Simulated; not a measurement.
# Timings for Zn48NO47: PBE, HSE06 and more

The system is a supercell of composition Zn48NO47 with a charge of +1 per cell. A run at the HSE06 level (96 atoms, 1×1×1 shifted k mesh) took 2.4 min, on one NVIDIA GB300 GPU and 8 threads of an Arm Neoverse V2. Every run below took under five minutes.

Cell: 96 atoms, edges of 9.690, 11.189 and 10.429 Å, angles of 90°, 11.78 Å³ per atom. Single points with forces, populations and analysis of states, computed with an electronic-structure code. Settings: a 1×1×1 shifted k mesh; spin-polarised; symmetry off.

| Method | Basis | Gap (eV) | Largest force (eV/Å) | Net moment (μB) | Wall time | Hardware |
| --- | --- | --- | --- | --- | --- | --- |
| LDA | PAW, 420 eV | 0.11 | 0.032 | 1.99 | 12 s | 1 × NVIDIA H100 + 4 threads, AMD EPYC 7R13 (Zen 3) |
| PBE | PAW, 420 eV | 0.13 | 0.023 | 2.00 | 17 s | 1 × NVIDIA H100 + 4 threads, AMD EPYC 7R13 (Zen 3) |
| r²SCAN | PAW, 500 eV | 0.18 | 0.285 | 2.00 | 23 s | 1 × NVIDIA H100 + 4 threads, AMD EPYC 7R13 (Zen 3) |
| HSE06 | PAW, 420 eV | 0.57 | 1.128 | 2.00 | 2.4 min | 1 × NVIDIA GB300 + 8 threads, Arm Neoverse V2 |
| PBE0 | PAW, 420 eV | 1.26 | 1.219 | 2.00 | 3.2 min | 1 × NVIDIA H100 + 4 threads, AMD EPYC 7R13 (Zen 3) |

No ratio to PBE is drawn for r²SCAN, HSE06 or PBE0, because of different hardware or settings or searches for a lower state. The gap is 0.44 eV wider with HSE06 than with PBE. At one k point in this cell, the results of HSE06 and PBE0 may be off.

The HSE06 run was launched with `dft run in.yaml --threads 8 --pin off --max-ram 118750MiB --runs-dir r --events-out ev --progress --plain --backend cuda --devices 0,`.

Times are wall-clock times, each measured once on a shared host, where other jobs can slow it. Other jobs may have used the GPU too. The program was a development build of December 2026, and later builds may differ in speed. With spin, its times can include a search for a lower state. Gaps lie between the cell's highest filled and lowest empty level on the k mesh. The results hold for the settings shown, and need not be converged.
